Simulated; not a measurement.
# What PBE and CCSD(T) cost for BSi2

BSi2 has 3 atoms, and is taken here with a charge of −1 and with spin multiplicity 1. A run at the CCSD(T)/def2-TZVPD level (123 basis functions) finished in 1.8 s, on 4 threads of an Arm Neoverse V1, building on an earlier run. Every run below took under ten seconds.

Neighbour distances: Si–Si 2.39 Å, B–Si 1.84 Å. Single points, run with an electronic-structure code. Settings: def2-TZVPD (123 functions). Each one ran with 4 threads of an Arm Neoverse V1.
- PBE-D4 (no search from other starts; started from an earlier run): 0.60 s; energy −603.45925 hartree, HOMO–LUMO gap 1.21 eV
- r²SCAN-D4 (no search from other starts; started from an earlier run): 1.3 s; energy −603.70978 hartree, HOMO–LUMO gap 1.43 eV
- PBE0-D4: 0.70 s; energy −603.50553 hartree, HOMO–LUMO gap 2.87 eV
- CCSD(T) (11 frozen orbitals; no search from other starts; started from an earlier run): 1.8 s; energy −602.81885 hartree, correlation energy −0.36528 hartree

No ratio to PBE-D4 is drawn for r²SCAN-D4, PBE0-D4 or CCSD(T), because of different settings or a start from an earlier run. The highest filled level lies above zero in at least one run, where the extra charge is then held only by the finite basis.

The CCSD(T) run was launched with `dft run in.yaml --threads 4 --pin off --events-out ev --progress --plain --max-ram 3916MiB`.

Times are wall-clock times, each measured once on a host shared with other jobs, which makes it rough. The times of the program are those of a development build of December 2026. Unless noted, its times include a search for a lower state from other starts. Results belong to these settings; their convergence is not shown here.
